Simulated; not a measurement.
# BSiOClF: results and run times by method

BSiOClF (SMILES [O-]B=[Si](F)Cl) has 5 atoms, and is taken here with a charge of −1 and with spin multiplicity 3, which need not be its ground state. A run at the PBE0/def2-TZVPD level (206 basis functions) needed 15 s, on 2 threads of an Intel Xeon 6975P-C (Granite Rapids). Every run below took under a minute.

Neighbour distances: Si–Cl 2.27 Å, Si–F 1.72 Å, B–Si 2.10 Å, B–O 1.22 Å. Single point, computed with an electronic-structure code. Settings: def2-TZVPD (206 functions); unrestricted. PBE0 took 15 s on 2 threads of an Intel Xeon 6975P-C (Granite Rapids). Result: energy −949.33945 hartree.

Another geometry was used too. Neighbour distances: Si–Cl 2.28 Å, Si–F 1.70 Å, B–Si 1.92 Å, B–O 1.21 Å. Single point, run with an electronic-structure code. Settings: def2-SVPD (117 functions); unrestricted; no search from other starts. r²SCAN-D4 took 1.9 s on 2 threads of an Intel Xeon 6975P-C (Granite Rapids). Result: energy −949.20938 hartree.

The highest filled level lies above zero in at least one run, where the extra charge is then held only by the finite basis.

The PBE0/def2-TZVPD run was launched with `dft run input.yaml --threads 2 --pin off --max-ram 4350MiB --events-out events.jsonl --progress --plain --runs-dir runs`.

Times are wall-clock times, each measured once on a host shared with other jobs, which makes it rough. The program was a development build of December 2026, and later builds may differ in speed. Unless noted, its times include a search for a lower state from other starts. The results hold for the settings shown, and need not be converged.
